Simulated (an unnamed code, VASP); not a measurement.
# KNaICl at 7 levels of theory: results, times and hardware

The system is a crystal of composition KNaICl. A run at the G₀W₀@PBE level (4 atoms, 4×4×2 k mesh) finished in 6.5 min in the unnamed code, on 2 threads of an Arm Neoverse V1.

Cell: 4 atoms, space group P4/mmm, edges of 4.457, 4.457 and 6.749 Å, angles of 90°, 33.52 Å³ per atom. Single points, computed with the unnamed code. Settings: no spin polarisation.

| Method | Basis | k mesh | Gap (eV) | Pressure (GPa) | Wall time | Hardware | Notes |
| --- | --- | --- | --- | --- | --- | --- | --- |
| PBE | PAW, 420 eV | 6×6×4 | 4.09 | 0.6 | 4.2 s | 2 threads, Arm Neoverse V1 | also forces, stress and bands on a path |
| r²SCAN | PAW, 500 eV | 6×6×4 | 4.80 | 0.0 | 10 s | 2 threads, Arm Neoverse V1 | also forces, stress and bands on a path |
| HSE06 | PAW, 420 eV | 4×4×2 | 5.14 | 0.4 | 27 s | 4 threads, Arm Neoverse N1 | also forces and stress |
| PBE0 | PAW, 420 eV | 4×4×4 | 5.83 | 0.3 | 97 s | 2 threads, Arm Neoverse V2 | also forces, stress, bands on a path and fields on a grid |
| G₀W₀@HSE06 | PAW, 420 eV | 4×4×2 | 6.92 | – | 15 min | 2 threads, Arm Neoverse V1 | 504 empty bands; screening to 140 eV; contour deformation |
| G₀W₀@LDA | PAW, 420 eV | 4×4×2 | 6.18 | – | 7.1 min | 2 threads, Arm Neoverse V1 | 504 empty bands; screening to 140 eV; contour deformation |
| G₀W₀@PBE | PAW, 420 eV | 4×4×2 | 6.39 | – | 6.5 min | 2 threads, Arm Neoverse V1 | 504 empty bands; screening to 140 eV; contour deformation |

No ratio to PBE is drawn for the higher levels, since the runs differ in hardware or settings. The 6.92 eV of G₀W₀@HSE06 is a quasiparticle gap; its starting point has 5.14 eV.

Starting cell: 4 atoms, space group P4/mmm, edges of 4.510, 4.510 and 6.819 Å, angles of 90°, 34.68 Å³ per atom. Relaxations of cell and atoms, run with VASP 6.6.1. Settings: plane waves to 600 eV with PAW (Cl, I, K_sv, Na_pv); a 6×6×4 k mesh; no spin polarisation.

| Method | Relaxed volume (Å³/atom) | Gap (eV) | Hardware |
| --- | --- | --- | --- |
| PBE | 34.88 | 4.00 | 1 MPI rank, Intel Xeon 6975P-C (Granite Rapids) |
| r²SCAN | 33.45 | 4.81 | 1 MPI rank, Intel Xeon |

The cell relaxes to 33.45 Å³ per atom with r²SCAN, against 34.88 with PBE.

The G₀W₀@PBE run was launched with `dft run input.yaml --threads 2 --pin off --max-ram 3686MiB --backend cpu --events-out ev --progress --plain --runs-dir out`.

Times are wall-clock times, each measured once on a host shared with other jobs, which makes it rough. The unnamed code was a development build of December 2026, and later builds may differ in speed. Gaps are read on the k mesh, which can miss the band edges. The results hold for the settings shown, and need not be converged.
